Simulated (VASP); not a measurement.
# BaTiAsF at 2 levels of theory: results, times and hardware

The system is a crystal of composition BaTiAsF. A relaxation of cell and atoms at the r²SCAN level (8 atoms, 4×4×2 k mesh) needed 47 min in VASP, with 1 MPI rank on an Intel Xeon.

Starting cell: 8 atoms, space group P4/nmm, edges of 4.205, 4.205 and 9.568 Å, angles of 90°, 21.15 Å³ per atom. Relaxations of cell and atoms, run with VASP 6.6.1. Settings: a 4×4×2 k mesh; no spin polarisation.

| Method | Basis | Relaxed volume (Å³/atom) | Gap (eV) | Wall time | Hardware |
| --- | --- | --- | --- | --- | --- |
| LDA | PAW (As, Ba_sv, F, Ti_sv), 600 eV | 20.99 | none | 9.9 min | 1 MPI rank, AMD EPYC (Zen 5) |
| r²SCAN | PAW (As, Ba_sv, F, Ti_sv), 660 eV | 22.41 | none | 47 min | 1 MPI rank, Intel Xeon |

No cost ratio is given, since the runs differ in hardware and settings. The time of r²SCAN includes a first relaxation with PBE, which took 14 min.

Each step of the r²SCAN run was launched with `mpirun -np 1 vasp_std > vasp.out`.

Each time is the wall time of a single run on a host shared with other jobs, which makes it rough. Results belong to these settings; their convergence is not shown here.
